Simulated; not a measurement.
What HF and r²SCAN cost for B3SiH7S

B3SiH7S (SMILES BB[SiH2]SB) has 12 atoms, and is taken here as neutral and with spin multiplicity 1. A run at the r²SCAN-D4/def2-SVP level (113 basis functions) finished in 0.76 s, on 2 threads of an AMD EPYC 9R45 (Zen 5). Every run below took under ten seconds.

Neighbour distances include: Si–S 2.21 Å, B–S 1.74 Å, B–Si 1.96 Å, B–B 1.60 Å. Single points, run with an electronic-structure code. Each run used 2 threads of an AMD EPYC 9R45 (Zen 5).

Method     Basis                     Energy (hartree)  Wall time  Notes
r²SCAN-D4  def2-SVP (113 functions)  −766.01787        0.76 s     no search from other starts
HF         STO-3G (40 functions)     −755.97162        0.12 s

No ratio is drawn from the two times, since the runs differ in settings.

The r²SCAN-D4/def2-SVP run was launched with:
    dft run input.yaml --threads 2 --pin off --max-ram 4350MiB --events-out events.jsonl --progress --plain --runs-dir runs

Each time is the wall time of a single run on a shared host, where other jobs can slow it. The program was a development build of December 2026, and later builds may differ in speed. Unless noted, its times include a search for a lower state from other starts. Results belong to these settings; their convergence is not shown here.
